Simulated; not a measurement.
# The cost of calculations on Si27C27O

The system is a supercell of composition Si27C27O. A run at the HSE06 level (55 atoms, 1×1×1 shifted k mesh) finished in 51 s, on 8 threads of an Intel Xeon 6975P-C (Granite Rapids), building on an earlier run.

Cell: 55 atoms, edges of 9.291 Å, angles of 60°, 10.31 Å³ per atom. Single points with forces, computed with an electronic-structure code. Settings: spin-polarised; total moment held. Each run used 8 threads of an Intel Xeon 6975P-C (Granite Rapids).
- PBE (plane waves to 420 eV with PAW (an earlier set); 2×2×2 shifted mesh; started from an earlier run; also populations, field gradients and analysis of states): 7.2 s; gap 0.06 eV, largest force 0.027 eV/Å, net moment 2.00 μB
- r²SCAN (plane waves to 500 eV with PAW (an earlier set); 2×2×2 shifted mesh): 23 s; gap 0.18 eV, largest force 0.215 eV/Å, net moment 2.00 μB
- HSE06 (plane waves to 420 eV with PAW (an earlier set); 1×1×1 shifted mesh; started from an earlier run; also populations, field gradients and analysis of states): 51 s; gap 0.83 eV, largest force 0.924 eV/Å, net moment 2.00 μB

No ratio to PBE is drawn for r²SCAN or HSE06, since the runs differ in settings. At one k point in this cell, the results of HSE06 may be off.

The HSE06 run was launched with `dft run input.yaml --threads 8 --pin off --max-ram 18841MiB --backend cpu --events-out ev --progress --plain --runs-dir out`.

Times are wall-clock times, each measured once on a host shared with other jobs, which makes it rough. The program was a development build of December 2026, and later builds may differ in speed. With spin, its times can include a search for a lower state. Gaps lie between the cell's highest filled and lowest empty level on the k mesh. The 1×1×1 mesh is coarse, and a denser one would cost more. The results hold for the settings shown, and need not be converged.
